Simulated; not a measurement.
# C6H13CuN2 at 3 levels of theory: results, times and hardware

C6H13CuN2 has 22 atoms, and is taken here with a charge of −1 and with spin multiplicity 2. A run at the PBE0-D4/def2-TZVP level (371 basis functions) took 7.0 s, on one NVIDIA H100 GPU and 2 threads of an AMD EPYC 7R13 (Zen 3). Every run below took under ten seconds.

Neighbour distances include: Cu–N 2.00 to 2.01 Å, Cu–C 1.99 to 2.41 Å, C–N 1.34 to 1.44 Å, C–C 1.41 to 1.51 Å. Single points, computed with an electronic-structure code. Settings: def2-TZVP (371 functions); unrestricted; no search from other starts. Hardware for each run: one NVIDIA H100 GPU and 2 threads of an AMD EPYC 7R13 (Zen 3).

| Method | Energy (hartree) | Wall time | Notes |
| --- | --- | --- | --- |
| PBE-D4 | −1985.91965 | 6.0 s | started from an earlier run |
| CAM-B3LYP-D4 | −1986.51171 | 4.5 s | started from an earlier run |
| PBE0-D4 | −1985.93352 | 7.0 s |  |

No ratio to PBE-D4 is drawn for CAM-B3LYP-D4 or PBE0-D4, because of different settings or a start from an earlier run. The highest filled level lies above zero in at least one run, where the extra charge is then held only by the finite basis.

The PBE0-D4 run was launched with `dft run in.yaml --threads 2 --pin off --events-out ev --progress --plain --max-ram 22528MiB --backend cuda --devices 0, --max-vram 18GiB`.

Each time is the wall time of a single run on a host shared with other jobs, which makes it rough. Other jobs may have used the GPU too. The program was a development build of December 2026, and later builds may differ in speed. Results belong to these settings; their convergence is not shown here.
